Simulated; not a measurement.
# C2H8ClNSi: results and run times by method

C2H8ClNSi (SMILES C[Si](C)(N)Cl) has 13 atoms, and is taken here as neutral and with spin multiplicity 3, which need not be its ground state. A run at the HSE06/6-31G* level (94 basis functions) finished in 3.6 s, on 4 threads of an Arm Neoverse V1. Every run below took under a minute.

Neighbour distances include: Si–Cl 2.03 Å, Si–N 1.73 Å, Si–C 1.90 to 1.91 Å, N–H 1.01 Å. Single point, computed with an electronic-structure code. Settings: def2-SVP (118 functions); unrestricted; no search from other starts. r²SCAN-D4 took 15 s on 2 threads of an Intel Xeon at 2.5 GHz (Skylake/Cascade Lake). Result: energy −884.86943 hartree.

Another geometry was used too. Neighbour distances include: Si–Cl 2.07 Å, Si–N 1.71 Å, Si–C 1.77 to 1.85 Å, N–H 1.06 to 1.07 Å. The geometry need not be a minimum. Single point, computed with an electronic-structure code. Settings: 6-31G* (94 functions); unrestricted; scalar-relativistic. HSE06 took 3.6 s on 4 threads of an Arm Neoverse V1. Result: energy −886.66729 hartree.

The HSE06/6-31G* run was launched with `dft run in.yaml --threads 4 --pin off --events-out ev --progress --plain --max-ram 10444MiB`.

Times are wall-clock times, each measured once on a host shared with other jobs, which makes it rough. The program was a development build of December 2026, and later builds may differ in speed. Unless noted, its times include a search for a lower state from other starts. The results hold for the settings shown, and need not be converged.
